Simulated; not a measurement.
# C4H7Cl2F: results and run times by method

C4H7Cl2F (SMILES CCC(Cl)C(F)Cl) has 14 atoms, and is taken here as neutral and with spin multiplicity 1. A run at the CCSD(T)/def2-SVP level (141 basis functions) took 24 s, on 4 threads of an Arm Neoverse V1.

Neighbour distances: C–Cl 1.78 to 1.79 Å, C–F 1.36 Å, C–C 1.52 Å, C–H 1.10 Å. Single points, computed with an electronic-structure code. Hardware for each run: 4 threads of an Arm Neoverse V1.
- MP2 (def2-TZVPP, 337 functions; 15 frozen orbitals): 8.4 s; energy −1175.42887 hartree, correlation energy −1.31850 hartree
- CCSD(T) (def2-SVP, 141 functions; 15 frozen orbitals): 24 s; energy −1174.61556 hartree, correlation energy −1.11874 hartree

No cost ratio is given, since the runs differ in settings.

Another geometry was used too. Neighbour distances: C–Cl 1.78 Å, C–F 1.36 Å, C–C 1.52 to 1.53 Å, C–H 1.09 to 1.10 Å. Single point, run with an electronic-structure code. Settings: def2-SVP (141 functions); no search from other starts. r²SCAN-D4 took 1.9 s on 4 threads of an Arm Neoverse V1. Result: energy −1176.20960 hartree.

The CCSD(T)/def2-SVP run was launched with `dft run input.yaml --threads 4 --pin off --max-ram 7830MiB --events-out events.jsonl --progress --plain --runs-dir runs`.

Times are wall-clock times, each measured once on a shared host, where other jobs can slow it. The times of the program are those of a development build of December 2026. Unless noted, its times include a search for a lower state from other starts. The results hold for the settings shown, and need not be converged.
